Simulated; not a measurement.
Timings for RhN2: PBE and r²SCAN

The system is a crystal of composition RhN2. A relaxation of cell and atoms at the r²SCAN level (3 atoms, 16×16×16 k mesh) needed 74 s, on 1 thread of a virtual AMD Turin (Zen 5). Every run below took under five minutes.

Starting cell: 3 atoms, space group Fm-3m, edges of 3.416 Å, angles of 60°, 9.40 Å³ per atom. Relaxations of cell and atoms, run with an electronic-structure code.

Method  Basis        k mesh    Relaxed volume (Å³/atom)  Gap (eV)  Wall time  Hardware                                       Notes
PBE     PAW, 420 eV  6×6×6     9.57                      none      3.0 s      1 thread, Intel Xeon 6975P-C (Granite Rapids)  no spin polarisation
r²SCAN  PAW, 500 eV  16×16×16  9.39                      none      74 s       1 thread, virtual AMD Turin (Zen 5)            spin-polarised; also populations and fields on a grid

No ratio is drawn from the two times, since the runs differ in hardware and settings.

The r²SCAN run was launched with:
    dft run input.yaml --threads 1 --pin off --max-ram 3072MiB --backend cpu --events-out ev --progress --plain --runs-dir out

Times are wall-clock times, each measured once on a shared host, where other jobs can slow it. The times of the program are those of a development build of December 2026. With spin, its times can include a search for a lower state. Some runs may not have reached the lowest state. The results hold for the settings shown, and need not be converged.
